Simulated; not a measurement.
Timings for Ru2Al3: PBE, CCSD(T) and more

Ru2Al3 has 5 atoms, and is taken here with a charge of −1 and with spin multiplicity 1. A run at the CCSD(T)/def2-TZVPD level (209 basis functions) needed 5.8 min, on 4 threads of an Arm Neoverse V1, building on an earlier run. Every run below took under ten minutes.

Neighbour distances: Ru–Ru 2.42 Å, Ru–Al 2.34 to 2.46 Å, Al–Al 2.80 Å. Single points, run with an electronic-structure code. Settings: def2-TZVPD (209 functions); no search from other starts; core potential; started from an earlier run. Hardware for each run: 4 threads of an Arm Neoverse V1.

Method     Energy (hartree)  Correlation energy (hartree)  HOMO–LUMO gap (eV)  Wall time  Notes
PBE-D4     −916.91632        –                             –                   4.2 s      also forces
r²SCAN-D4  −917.21801        –                             0.08                9.0 s
HSE06-D4   −916.81251        –                             0.95                5.5 s
LC-ωPBE    −916.84633        –                             5.69                13 s
PBE0-D4    −916.82863        –                             1.69                14 s
CCSD(T)    −915.24520        −1.40368                      –                   5.8 min    15 frozen orbitals

No ratio to PBE-D4 is drawn for the higher levels, since the runs differ in settings. The highest filled level lies above zero in at least one run, where the extra charge is then held only by the finite basis. The T1 diagnostic reaches 0.099, so coupled cluster is less dependable here than usual.

The CCSD(T) run was launched with:
    dft run in.yaml --threads 4 --pin off --events-out ev --progress --plain --max-ram 4787MiB

Times are wall-clock times, each measured once on a host shared with other jobs, which makes it rough. The program was a development build of December 2026, and later builds may differ in speed. The results hold for the settings shown, and need not be converged.
